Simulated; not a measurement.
# Al2B6 at 6 levels of theory: results, times and hardware

Al2B6 has 8 atoms, and is taken here as neutral and with spin multiplicity 1. A run at the CCSD(T)/def2-TZVPP level (270 basis functions) took 1.8 min, on 4 threads of an AMD EPYC 9R45 (Zen 5), building on an earlier run. Every run below took under five minutes.

Neighbour distances: Al–B 1.98 to 2.37 Å, B–B 1.49 to 1.99 Å. Single points, computed with an electronic-structure code. Settings: no search from other starts; started from an earlier run. Each run used 4 threads of an AMD EPYC 9R45 (Zen 5).

| Method | Basis | Energy (hartree) | Correlation energy (hartree) | HOMO–LUMO gap (eV) | Dipole (D) | Wall time | Notes |
| --- | --- | --- | --- | --- | --- | --- | --- |
| LDA | def2-TZVP (260 functions) | −630.07250 | – | 0.63 | – | 0.70 s |  |
| PBE-D4 | def2-TZVP (260 functions) | −633.30778 | – | 0.66 | 0.58 | 1.3 s | also forces |
| r²SCAN-D4 | def2-TZVP (260 functions) | −633.64249 | – | 0.81 | – | 1.9 s |  |
| PBE0-D4 | def2-TZVP (260 functions) | −633.35802 | – | 2.03 | – | 2.1 s |  |
| PBE-QIDH | def2-TZVP (260 functions) | −633.12460 | – | – | – | 3.0 s | 16 frozen orbitals |
| CCSD(T) | def2-TZVPP (270 functions) | −632.48716 | −0.81263 | – | – | 1.8 min | 16 frozen orbitals |

No ratio to PBE-D4/def2-TZVP is drawn for the higher levels, since the runs differ in settings.

The CCSD(T)/def2-TZVPP run was launched with `dft run in.yaml --threads 4 --pin off --events-out ev --progress --plain --max-ram 4787MiB`.

Times are wall-clock times, each measured once on a shared host, where other jobs can slow it. The times of the program are those of a development build of December 2026. The results hold for the settings shown, and need not be converged.
